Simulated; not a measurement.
V2: results and run times by method

V2 (SMILES [V][V]) has 2 atoms, and is taken here as neutral and with spin multiplicity 3, which need not be its ground state. A run at the PBE0-D4/def2-SVP level (62 basis functions) needed 15 s, on 4 threads of an Intel Xeon at 2.5 GHz (Skylake/Cascade Lake).

Neighbour distances: V–V 1.72 Å. Single points, computed with an electronic-structure code. Settings: unrestricted. Each run used 4 threads of an Intel Xeon at 2.5 GHz (Skylake/Cascade Lake).

Method     Basis                    Energy (hartree)  Wall time  Notes
LDA        def2-TZVPP               −1883.66414       22 s
PBE-D4     def2-TZVPP               −1887.47016       42 s
r²SCAN-D4  def2-TZVPP               −1887.81270       92 s
B3LYP-D4   def2-TZVPP               −1887.89487       26 s
PBE0-D4    def2-SVP (62 functions)  −1887.15935       15 s
ωB97M-V    def2-TZVPP               −1887.68650       1.9 min
B2PLYP     def2-TZVPP               −1887.51483       2.3 min    10 frozen orbitals

No ratio to PBE-D4/def2-TZVPP is drawn for the higher levels, because of different settings or searches for a lower state. ⟨S²⟩ of the unrestricted determinant reaches 3.64, against 2.00 for a pure spin state.

The PBE0-D4/def2-SVP run was launched with:
    dft run input.yaml --threads 4 --pin off --max-ram 10240MiB --backend cpu --events-out ev --progress --plain --runs-dir out

Times are wall-clock times, each measured once on a shared host, where other jobs can slow it. The program was a development build of December 2026, and later builds may differ in speed. Unless noted, its times include a search for a lower state from other starts. The results hold for the settings shown, and need not be converged.
